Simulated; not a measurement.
# What PBE and r²SCAN cost for SnBi4Te

The system is a crystal of composition SnBi4Te. A run at the r²SCAN level (6 atoms, 12×12×4 k mesh) needed 2.4 min, on 1 thread of an Intel Xeon Platinum 8259CL (Cascade Lake). Every run below took under ten minutes.

Cell: 6 atoms, space group P3m1, edges of 4.539, 4.539 and 12.112 Å, angles of 90°, 90° and 120°, 36.02 Å³ per atom. Single points with forces and stress, run with an electronic-structure code. Settings: a 12×12×4 k mesh; no spin polarisation. Hardware for each run: 1 thread of an Intel Xeon Platinum 8259CL (Cascade Lake).

| Method | Basis | Gap (eV) | Pressure (GPa) | Largest force (eV/Å) | Wall time | Notes |
| --- | --- | --- | --- | --- | --- | --- |
| PBE | PAW, 420 eV | none | 0.0 | 0.004 | 6.8 min | also bands on a path, DOS, Bader charges, populations and fields on a grid |
| r²SCAN | PAW, 500 eV | 0.03 | −0.8 | 0.229 | 2.4 min |  |

No ratio is drawn from the two times, since the runs differ in settings.

The r²SCAN run was launched with `dft run input.yaml --threads 1 --pin off --max-ram 2560MiB --backend cpu --events-out ev --progress --plain --runs-dir out`.

Each time is the wall time of a single run on a shared host, where other jobs can slow it. The times of the program are those of a development build of December 2026. Gaps are read on the k mesh, which can miss the band edges. Results belong to these settings; their convergence is not shown here.
